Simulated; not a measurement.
# Timings for HfH3: PBE and r²SCAN

The system is a crystal of composition HfH3. A run at the r²SCAN level (8 atoms, 12×12×12 k mesh) finished in 82 s, on 4 threads of an Arm Neoverse V1. Every run below took under five minutes.

Cell: 8 atoms, space group Cmcm, edges of 5.973, 5.973 and 3.360 Å, angles of 90°, 90° and 147°, 8.17 Å³ per atom. Single points with forces and stress, run with an electronic-structure code. Settings: no spin polarisation. Each run used 4 threads of an Arm Neoverse V1.
- PBE (plane waves to 420 eV with PAW; 6×6×6 mesh): 1.9 s; no gap, pressure 0.1 GPa, largest force 0.010 eV/Å
- r²SCAN (plane waves to 500 eV with PAW; 12×12×12 mesh; also bands on a path, DOS, Bader charges and populations): 82 s; no gap, pressure −2.0 GPa, largest force 0.171 eV/Å

No ratio is drawn from the two times, since the runs differ in settings.

The r²SCAN run was launched with `dft run input.yaml --threads 4 --pin off --max-ram 8192MiB --backend cpu --events-out ev --progress --plain --runs-dir out`.

Times are wall-clock times, each measured once on a shared host, where other jobs can slow it. The program was a development build of December 2026, and later builds may differ in speed. Results belong to these settings; their convergence is not shown here.
